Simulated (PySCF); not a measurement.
# The cost of calculations on C4H12Ge2Se

C4H12Ge2Se (SMILES [CH3][GeH2][Se][GeH]1[CH2]C[CH2]1) has 19 atoms, and is taken here as neutral and with spin multiplicity 1. A run at the PBE0/def2-SVP level (212 basis functions) finished in 64 s in PySCF, on 1 thread of an Intel Xeon at 2.5 GHz. Every run below took under five minutes.

Neighbour distances include: Ge–Se 2.35 to 2.38 Å, Ge–C 1.97 to 2.00 Å, C–C 1.54 Å, Ge–H 1.52 to 1.54 Å. Single point, run with PySCF 2.14.0 (with in-house routines). Settings: def2-SVP (212 functions); density fitting. PBE0 took 64 s on 1 thread of an Intel Xeon at 2.5 GHz. Result: energy −6713.31285 hartree, HOMO–LUMO gap 6.50 eV, dipole 1.17 D.

The geometry is the same as above. NMR calculation, run with PySCF 2.14.0 (with in-house routines). Settings: 6-31G* (176 functions); density fitting. KT2 took 3.1 min on 1 thread of an Intel Xeon at 2.5 GHz. Result: mean C shielding 171.1 ppm, mean H shielding 29.61 ppm, HOMO–LUMO gap 4.36 eV.

Times are wall-clock times, each measured once on a host shared with other jobs, which makes it rough. The results hold for the settings shown, and need not be converged.
